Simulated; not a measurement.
# Pd2Au: results and run times by method

Pd2Au has 3 atoms, and is taken here as neutral and with spin multiplicity 2. A run at the PBE0-D4/def2-TZVP level (120 basis functions) finished in 12 s, on 4 threads of an Arm Neoverse V1. Every run below took under a minute.

Neighbour distances: Pd–Au 2.56 Å, Pd–Pd 2.45 Å. Single points, run with an electronic-structure code. Settings: def2-TZVP (120 functions); unrestricted; core potential. Each one ran with 4 threads of an Arm Neoverse V1.
- PBE-D4 (no search from other starts; started from an earlier run): 3.3 s; energy −391.67186 hartree
- r²SCAN-D4 (no search from other starts; started from an earlier run): 7.0 s; energy −391.72358 hartree
- PBE0-D4: 12 s; energy −391.54886 hartree

No ratio to PBE-D4 is drawn for r²SCAN-D4 or PBE0-D4, because of different settings or a start from an earlier run.

The PBE0-D4 run was launched with `dft run in.yaml --threads 4 --pin off --events-out ev --progress --plain --max-ram 3916MiB`.

Times are wall-clock times, each measured once on a shared host, where other jobs can slow it. The times of the program are those of a development build of December 2026. Unless noted, its times include a search for a lower state from other starts. Results belong to these settings; their convergence is not shown here.
